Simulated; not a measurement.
# The cost of calculations on C5H4BClO

C5H4BClO (SMILES O=CC1=CC=CB1Cl) has 12 atoms, and is taken here as neutral and with spin multiplicity 1. A run at the CCSD(T)/def2-SVP level (136 basis functions) took 79 s, on 2 threads of an Intel Xeon at 2.5 GHz (Skylake/Cascade Lake). Every run below took under five minutes.

Neighbour distances include: B–Cl 1.75 Å, C–O 1.21 Å, C–C 1.35 to 1.50 Å, B–C 1.58 Å. Single points, computed with an electronic-structure code. Hardware for each run: 2 threads of an Intel Xeon at 2.5 GHz (Skylake/Cascade Lake).

| Method | Basis | Energy (hartree) | Correlation energy (hartree) | Wall time | Notes |
| --- | --- | --- | --- | --- | --- |
| MP2 | def2-TZVPP (315 functions) | −752.10650 | −1.27314 | 44 s | 12 frozen orbitals |
| CCSD(T) | def2-SVP (136 functions) | −751.46837 | −1.11685 | 79 s | 12 frozen orbitals |

No cost ratio is given, since the runs differ in settings.

Another geometry was used too. Neighbour distances include: B–Cl 1.68 Å, C–O 1.21 Å, C–C 1.34 to 1.47 Å, B–C 1.58 to 1.59 Å. Single point, run with an electronic-structure code. Settings: def2-SVP (136 functions); no search from other starts. r²SCAN-D4 took 9.1 s on 2 threads of an Intel Xeon at 2.5 GHz (Skylake/Cascade Lake). Result: energy −752.64334 hartree, HOMO–LUMO gap 1.47 eV.

The CCSD(T)/def2-SVP run was launched with `dft run input.yaml --threads 2 --pin off --max-ram 5220MiB --events-out events.jsonl --progress --plain --runs-dir runs`.

Times are wall-clock times, each measured once on a shared host, where other jobs can slow it. The program was a development build of December 2026, and later builds may differ in speed. Unless noted, its times include a search for a lower state from other starts. The results hold for the settings shown, and need not be converged.
